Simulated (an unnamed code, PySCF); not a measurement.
Timings for C6H10: MP2 and more

C6H10 (SMILES C=C(C)C=CC) has 16 atoms, and is taken here as neutral and with spin multiplicity 1. A run at the MP2/def2-TZVPP level (326 basis functions) took 23 s in the unnamed code, on 2 threads of an Intel Xeon at 2.7 GHz.

Neighbour distances: C–C 1.35 to 1.51 Å, C–H 1.09 to 1.10 Å. Single points, computed with the unnamed code. Each run used 2 threads of an Intel Xeon at 2.7 GHz.

Method   Basis                       Energy (hartree)  Correlation energy (hartree)  HOMO–LUMO gap (eV)  Dipole (D)  Wall time  Notes
PBE0     def2-SVPD (200 functions)   −234.17641        –                             5.77                0.66        10 s       also forces
MP2      def2-TZVPP (326 functions)  −234.08518        −1.00134                      –                   –           23 s       6 frozen orbitals
CCSD(T)  def2-SVP (134 functions)    −233.75590        −0.92592                      –                   –           36 s       6 frozen orbitals

No ratio to PBE0/def2-SVPD is drawn for MP2/def2-TZVPP or CCSD(T)/def2-SVP, since the runs differ in settings.

Another geometry was used too. Neighbour distances: C–C 1.35 to 1.50 Å, C–H 1.09 to 1.10 Å. NMR calculations, computed with PySCF 2.14.0 (with in-house routines). Settings: density fitting. Each run used 1 thread of an Arm Neoverse V1.

Method  Basis                     Mean C shielding (ppm)  Mean H shielding (ppm)  HOMO–LUMO gap (eV)  Notes
KT2     pcSseg-2 (356 functions)  87.0                    27.76                   3.80
PBE0    pcSseg-1 (152 functions)  85.8                    27.88                   5.74                also field gradients

Another geometry was used too. Neighbour distances: C–C 1.33 to 1.50 Å, C–H 1.08 to 1.09 Å. Single point, run with the unnamed code. Settings: def2-SVP (134 functions); no search from other starts. r²SCAN-D4 took 3.3 s on 2 threads of an Intel Xeon at 2.7 GHz. Result: energy −234.29489 hartree, HOMO–LUMO gap 4.23 eV.

The MP2/def2-TZVPP run was launched with:
    dft run input.yaml --threads 2 --pin off --max-ram 5220MiB --events-out events.jsonl --progress --plain --runs-dir runs

Each time is the wall time of a single run on a shared host, where other jobs can slow it. The unnamed code was a development build of December 2026, and later builds may differ in speed. Unless noted, its times include a search for a lower state from other starts. Results belong to these settings; their convergence is not shown here.
